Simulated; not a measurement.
# ZnAlSiH3F at 2 levels of theory: results, times and hardware

ZnAlSiH3F has 7 atoms, and is taken here with a charge of +1 and with spin multiplicity 1. A run at the r²SCAN-D4/def2-SVP level (96 basis functions) took 6.0 s, on 1 thread of an Intel Xeon at 2.5 GHz (Skylake/Cascade Lake). Every run below took under ten seconds.

Neighbour distances include: Zn–Si 2.58 Å, Al–Si 2.49 Å, Al–F 1.65 Å, Si–H 1.49 Å. Single points, computed with an electronic-structure code. Each one ran with 1 thread of an Intel Xeon at 2.5 GHz (Skylake/Cascade Lake).
- r²SCAN-D4 (def2-SVP, 96 functions; no search from other starts): 6.0 s; energy −2412.13108 hartree, HOMO–LUMO gap 3.23 eV
- HF (STO-3G, 44 functions): 4.5 s; energy −2381.56818 hartree

No cost ratio is given, since the runs differ in settings.

The r²SCAN-D4/def2-SVP run was launched with `dft run input.yaml --threads 1 --pin off --max-ram 2610MiB --events-out events.jsonl --progress --plain --runs-dir runs`.

Times are wall-clock times, each measured once on a shared host, where other jobs can slow it. The program was a development build of December 2026, and later builds may differ in speed. Unless noted, its times include a search for a lower state from other starts. Results belong to these settings; their convergence is not shown here.
